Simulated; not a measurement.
The cost of calculations on C22H13CuS

C22H13CuS (SMILES [Cu][S]c1ccc(C#Cc2ccc(C#Cc3ccccc3)cc2)cc1) has 37 atoms, and is taken here as neutral and with spin multiplicity 1. A run at the RPA@PBE/def2-SVP level (422 basis functions) took 9.5 s, on one NVIDIA H100 GPU and 2 threads of an AMD EPYC 7R13 (Zen 3), building on an earlier run. Every run below took under ten seconds.

Neighbour distances: Cu–S 2.13 Å, C–S 1.77 Å, C–C 1.23 to 1.42 Å, C–H 1.10 Å. Single points, computed with an electronic-structure code. Settings: no search from other starts. Hardware for each run: one NVIDIA H100 GPU and 2 threads of an AMD EPYC 7R13 (Zen 3).

Method      Basis                      Energy (hartree)  Correlation energy (hartree)  HOMO–LUMO gap (eV)  Dipole (D)  Wall time  Notes
PBE-D4      def2-TZVP (842 functions)  −2883.67300       –                             1.10                –           7.0 s      density fitting; started from an earlier run
r²SCAN-D4   def2-TZVP (842 functions)  −2884.59690       –                             1.42                4.08        9.5 s      density fitting; started from an earlier run; also forces
HF          6-31G (264 functions)      −2876.39687       –                             6.70                –           5.5 s
BHLYP-D4    def2-TZVP (842 functions)  −2884.56948       –                             4.03                –           6.0 s      density fitting; started from an earlier run
PBE0-D4     def2-TZVP (842 functions)  −2883.74676       –                             2.72                4.48        8.0 s      density fitting; started from an earlier run; also forces
r²SCANh-D4  def2-TZVP (842 functions)  −2884.52739       –                             2.03                –           7.0 s      density fitting; started from an earlier run
PBE-QIDH    def2-TZVP (842 functions)  −2883.16805       –                             –                   –           8.0 s      36 frozen orbitals; density fitting; started from an earlier run
MP2         def2-SVP (422 functions)   −2879.32847       −3.25376                      –                   –           6.5 s      36 frozen orbitals; started from an earlier run
RPA@PBE     def2-SVP (422 functions)   −2880.79781       −4.91893                      –                   –           9.5 s      36 frozen orbitals; started from an earlier run

No ratio to PBE-D4/def2-TZVP is drawn for the higher levels, because of different settings or a start from an earlier run.

The RPA@PBE/def2-SVP run was launched with:
    dft run in.yaml --threads 2 --pin off --events-out ev --progress --plain --max-ram 32768MiB --backend cuda --devices 0, --max-vram 18GiB

Each time is the wall time of a single run on a shared host, where other jobs can slow it. Other jobs may have used the GPU too. The times of the program are those of a development build of December 2026. The results hold for the settings shown, and need not be converged.
